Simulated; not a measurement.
How long does CCSD(T) take for C4H7FO3Si?

C4H7FO3Si (SMILES O=C(O)C1[SiH2]OCC1F) has 16 atoms, and is taken here as neutral and with spin multiplicity 1. A run at the CCSD(T)/def2-SVP level (165 basis functions) finished in 86 s, on 4 threads of an Arm Neoverse V1. Every run below took under five minutes.

Neighbour distances include: Si–O 1.69 Å, Si–C 1.93 Å, C–F 1.39 Å, C–O 1.22 to 1.43 Å. Single points, computed with an electronic-structure code. Each one ran with 4 threads of an Arm Neoverse V1.

Method   Basis                       Energy (hartree)  Correlation energy (hartree)  Wall time  Notes
MP2      def2-TZVPP (388 functions)  −770.48646        −1.71810                      15 s       13 frozen orbitals
CCSD(T)  def2-SVP (165 functions)    −769.54686        −1.45796                      86 s       13 frozen orbitals

No ratio is drawn from the two times, since the runs differ in settings.

Another geometry was used too. Neighbour distances include: Si–O 1.63 Å, Si–C 1.93 Å, C–F 1.38 Å, C–O 1.20 to 1.41 Å. Single point, run with an electronic-structure code. Settings: def2-SVP (165 functions); no search from other starts. r²SCAN-D4 took 3.0 s on 4 threads of an Arm Neoverse V1. Result: energy −770.96853 hartree.

The CCSD(T)/def2-SVP run was launched with:
    dft run input.yaml --threads 4 --pin off --max-ram 7830MiB --events-out events.jsonl --progress --plain --runs-dir runs

Times are wall-clock times, each measured once on a shared host, where other jobs can slow it. The program was a development build of December 2026, and later builds may differ in speed. Unless noted, its times include a search for a lower state from other starts. Results belong to these settings; their convergence is not shown here.
